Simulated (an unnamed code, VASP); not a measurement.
# What HSE06 cost for Sn15CS32

The system is a slab of composition Sn15CS32. A run at the HSE06 level (48 atoms, 1×1×1 k mesh) took 16 min in the unnamed code, on 7 threads of an Arm Neoverse V2.

Cell: 48 atoms, edges of 14.582, 14.582 and 18.000 Å, angles of 90°, 90° and 120°. Single point with forces, populations and analysis of states, computed with the unnamed code. Settings: plane waves to 420 eV with PAW; a 1×1×1 k mesh; no spin polarisation. HSE06 took 16 min on 7 threads of an Arm Neoverse V2. Result: gap 1.79 eV, largest force 0.321 eV/Å.

The cell is the same as above. Single point with forces and stress, computed with VASP 6.6.1. Settings: plane waves to 520 eV with PAW (C, S, Sn_d); a 1×1×1 k mesh; no spin polarisation. PBEsol result: gap 0.89 eV, largest force 0.043 eV/Å.

A busy host probably lengthened the run of PBEsol.

Each time is the wall time of a single run on a host shared with other jobs, which makes it rough. The times of the unnamed code are those of a development build of December 2026. Gaps lie between the cell's highest filled and lowest empty level on the k mesh. The results hold for the settings shown, and need not be converged.
